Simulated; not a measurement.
# Timings for Hf5F2: PBE and r²SCAN

The system is a crystal of composition Hf5F2. A run at the r²SCAN level (7 atoms, 12×12×2 k mesh) took 24 s, on 1 thread of an Intel Xeon 6975P-C (Granite Rapids).

Cell: 7 atoms, space group P-3m1, edges of 3.209, 3.209 and 15.928 Å, angles of 90°, 90° and 120°, 20.30 Å³ per atom. Single points with forces and stress, run with an electronic-structure code. Settings: no spin polarisation. Each run used 1 thread of an Intel Xeon 6975P-C (Granite Rapids).

| Method | Basis | k mesh | Gap (eV) | Pressure (GPa) | Largest force (eV/Å) | Wall time |
| --- | --- | --- | --- | --- | --- | --- |
| PBE | PAW, 420 eV | 6×6×2 | none | 0.0 | 0.046 | 5.2 s |
| r²SCAN | PAW, 500 eV | 12×12×2 | none | −1.9 | 0.274 | 24 s |

No ratio is drawn from the two times, since the runs differ in settings.

The r²SCAN run was launched with `dft run input.yaml --threads 1 --pin off --max-ram 2560MiB --backend cpu --events-out ev --progress --plain --runs-dir out`.

Each time is the wall time of a single run on a shared host, where other jobs can slow it. The program was a development build of December 2026, and later builds may differ in speed. Results belong to these settings; their convergence is not shown here.
